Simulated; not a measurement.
CaIn2P2: results and run times by method

The system is a crystal of composition CaIn2P2. A relaxation of cell and atoms at the r²SCAN level (10 atoms, 12×12×2 k mesh) took 8.8 min, on 1 thread of an Arm Neoverse N1. Every run below took under ten minutes.

Starting cell: 10 atoms, space group P6_3/mmc, edges of 4.050, 4.050 and 17.495 Å, angles of 90°, 90° and 120°, 24.85 Å³ per atom. Relaxations of cell and atoms, run with an electronic-structure code. Settings: a 12×12×2 k mesh; no spin polarisation.

Method  Basis        Relaxed volume (Å³/atom)  Gap (eV)  Wall time  Hardware
PBE     PAW, 420 eV  25.30                     0.43      2.8 min    1 thread, Arm Neoverse V2
r²SCAN  PAW, 500 eV  24.81                     0.84      8.8 min    1 thread, Arm Neoverse N1

No ratio is drawn from the two times, since the runs differ in hardware and settings.

The r²SCAN run was launched with:
    dft run input.yaml --threads 1 --pin off --max-ram 2560MiB --backend cpu --events-out ev --progress --plain --runs-dir out

Each time is the wall time of a single run on a host shared with other jobs, which makes it rough. The program was a development build of December 2026, and later builds may differ in speed. Gaps are read on the k mesh, which can miss the band edges. Results belong to these settings; their convergence is not shown here.
